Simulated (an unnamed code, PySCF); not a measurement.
C4H8ClNO: results and run times by method

C4H8ClNO (SMILES CNC(=O)CCCl) has 15 atoms, and is taken here as neutral and with spin multiplicity 1. A run at the CCSD(T)/def2-SVP level (142 basis functions) took 31 s in the unnamed code, on 4 threads of an Arm Neoverse V1.

Neighbour distances include: C–Cl 1.80 Å, C–O 1.23 Å, C–N 1.37 to 1.45 Å, C–C 1.52 to 1.53 Å. Single points, computed with the unnamed code. Each one ran with 4 threads of an Arm Neoverse V1.

Method   Basis                       Energy (hartree)  Correlation energy (hartree)  Wall time  Notes
MP2      def2-TZVPP (340 functions)  −746.38514        −1.30291                      8.7 s      11 frozen orbitals
CCSD(T)  def2-SVP (142 functions)    −745.73257        −1.13381                      31 s       11 frozen orbitals

No cost ratio is given, since the runs differ in settings.

Another geometry was used too. Neighbour distances include: C–Cl 1.80 Å, C–O 1.21 Å, C–N 1.35 to 1.44 Å, C–C 1.52 to 1.53 Å. NMR calculation, run with PySCF 2.14.0 (with in-house routines). Settings: pcSseg-1 (166 functions); density fitting; PBE0. Result: mean C shielding 115.3 ppm, mean H shielding 28.21 ppm, HOMO–LUMO gap 7.68 eV.

Another geometry was used too. Neighbour distances include: C–Cl 1.78 Å, C–O 1.21 Å, C–N 1.35 to 1.44 Å, C–C 1.52 to 1.53 Å. Single point, computed with the unnamed code. Settings: def2-SVP (142 functions); no search from other starts. r²SCAN-D4 took 1.9 s on 4 threads of an Arm Neoverse V1. Result: energy −746.88919 hartree.

The CCSD(T)/def2-SVP run was launched with:
    dft run input.yaml --threads 4 --pin off --max-ram 7830MiB --events-out events.jsonl --progress --plain --runs-dir runs

Times are wall-clock times, each measured once on a host shared with other jobs, which makes it rough. The times of the unnamed code are those of a development build of December 2026. Unless noted, its times include a search for a lower state from other starts. The results hold for the settings shown, and need not be converged.
